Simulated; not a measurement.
# How long does r²SCAN take for COSi2?

COSi2 (SMILES C1#[Si][O+]=[Si-]1) has 4 atoms, and is taken here as neutral and with spin multiplicity 1. A run at the r²SCAN-D4/def2-SVP level (64 basis functions) needed 1.1 s, on 2 threads of an Arm Neoverse V1. Every run below took under ten seconds.

Neighbour distances: Si–O 1.72 Å, Si–C 1.83 Å. Single points, computed with an electronic-structure code. Hardware for each run: 2 threads of an Arm Neoverse V1.

| Method | Basis | Energy (hartree) | Wall time | Notes |
| --- | --- | --- | --- | --- |
| r²SCAN-D4 | def2-SVP (64 functions) | −691.79275 | 1.1 s | no search from other starts |
| HF | STO-3G (28 functions) | −682.26909 | 0.12 s |  |

No ratio is drawn from the two times, since the runs differ in settings.

The r²SCAN-D4/def2-SVP run was launched with `dft run input.yaml --threads 2 --pin off --max-ram 4350MiB --events-out events.jsonl --progress --plain --runs-dir runs`.

Times are wall-clock times, each measured once on a host shared with other jobs, which makes it rough. The times of the program are those of a development build of December 2026. Unless noted, its times include a search for a lower state from other starts. Results belong to these settings; their convergence is not shown here.
